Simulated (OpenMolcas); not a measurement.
# AlClF: results and run times by method

AlClF (SMILES [F][Al][Cl]) has 3 atoms, and is taken here as neutral and with spin multiplicity 4, which need not be its ground state. A run at the B3LYP/STO-3G level (23 basis functions) took 6.9 s in OpenMolcas, on 1 thread of an Arm Neoverse V1.

Neighbour distances: Al–Cl 2.05 Å, Al–F 1.66 Å. Single points, run with OpenMolcas 26.06. Settings: STO-3G (23 functions); unrestricted. Each one ran with 1 thread of an Arm Neoverse V1.
- PBE: 6.6 s; energy −792.40186 hartree, dipole 2.13 D
- SVWN5: 5.7 s; energy −789.59160 hartree, dipole 1.97 D
- HF: 1.9 s; energy −791.45160 hartree, dipole 6.63 D
- B3LYP: 6.9 s; energy −792.82905 hartree, dipole 2.63 D
- M06-2X: 8.1 s; energy −792.86657 hartree, dipole 3.94 D
- PBE0: 6.3 s; energy −792.51960 hartree, dipole 2.98 D

On like hardware and at like settings, PBE0 took about as long as PBE.

The B3LYP run was launched with `pymolcas job.input > job.log`.

Each time is the wall time of a single run on a shared host, where other jobs can slow it. The results hold for the settings shown, and need not be converged.
